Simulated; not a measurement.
# What r²SCAN and PBE0 cost for C4H5FN2

C4H5FN2 (SMILES Cc1cnc(F)[nH]1) has 12 atoms, and is taken here as neutral and with spin multiplicity 3, which need not be its ground state. A run at the PBE0/def2-SVPD level (183 basis functions) took 12 s, on 2 threads of an Intel Xeon at 2.7 GHz. Every run below took under a minute.

Neighbour distances include: C–F 1.32 Å, C–N 1.29 to 1.39 Å, C–C 1.38 to 1.49 Å, N–H 1.01 Å. Single point, computed with an electronic-structure code. Settings: def2-SVPD (183 functions); unrestricted. PBE0 took 12 s on 2 threads of an Intel Xeon at 2.7 GHz. Result: energy −363.97475 hartree.

Another geometry was used too. Neighbour distances include: C–F 1.32 Å, C–N 1.29 to 1.38 Å, C–C 1.36 to 1.48 Å, N–H 1.01 Å. Single point, run with an electronic-structure code. Settings: def2-SVP (123 functions); unrestricted; no search from other starts. r²SCAN-D4 took 5.4 s on 2 threads of an Intel Xeon at 2.7 GHz. Result: energy −364.15172 hartree.

The PBE0/def2-SVPD run was launched with `dft run input.yaml --threads 2 --pin off --max-ram 4350MiB --events-out events.jsonl --progress --plain --runs-dir runs`.

Each time is the wall time of a single run on a host shared with other jobs, which makes it rough. The times of the program are those of a development build of December 2026. Unless noted, its times include a search for a lower state from other starts. Results belong to these settings; their convergence is not shown here.
